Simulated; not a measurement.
# Timings for C5H6GeN2: r²SCAN, CCSD(T) and more

C5H6GeN2 (SMILES C#Cc1c[n]([GeH3])cn1) has 14 atoms, and is taken here as neutral and with spin multiplicity 1. A run at the CCSD(T)/def2-SVP level (160 basis functions) took 2.8 min, on 2 threads of an Intel Xeon at 2.5 GHz (Skylake/Cascade Lake). Every run below took under five minutes.

Neighbour distances include: Ge–N 1.89 Å, C–N 1.32 to 1.39 Å, C–C 1.23 to 1.42 Å, Ge–H 1.54 to 1.55 Å. Single points, run with an electronic-structure code. Each one ran with 2 threads of an Intel Xeon at 2.5 GHz (Skylake/Cascade Lake).

| Method | Basis | Energy (hartree) | Correlation energy (hartree) | Wall time | Notes |
| --- | --- | --- | --- | --- | --- |
| MP2 | def2-TZVPP (349 functions) | −2378.56519 | −1.43341 | 62 s | 16 frozen orbitals |
| CCSD(T) | def2-SVP (160 functions) | −2377.81425 | −1.28274 | 2.8 min | 16 frozen orbitals |

No cost ratio is given, since the runs differ in settings.

Another geometry was used too. Neighbour distances include: Ge–N 1.84 Å, C–N 1.29 to 1.37 Å, C–C 1.20 to 1.41 Å, Ge–H 1.49 Å. Single point, run with an electronic-structure code. Settings: def2-SVP (160 functions); no search from other starts. r²SCAN-D4 took 8.1 s on 2 threads of an Intel Xeon at 2.5 GHz (Skylake/Cascade Lake). Result: energy −2379.90912 hartree, HOMO–LUMO gap 4.72 eV.

The CCSD(T)/def2-SVP run was launched with `dft run input.yaml --threads 2 --pin off --max-ram 5220MiB --events-out events.jsonl --progress --plain --runs-dir runs`.

Each time is the wall time of a single run on a host shared with other jobs, which makes it rough. The times of the program are those of a development build of December 2026. Unless noted, its times include a search for a lower state from other starts. The results hold for the settings shown, and need not be converged.
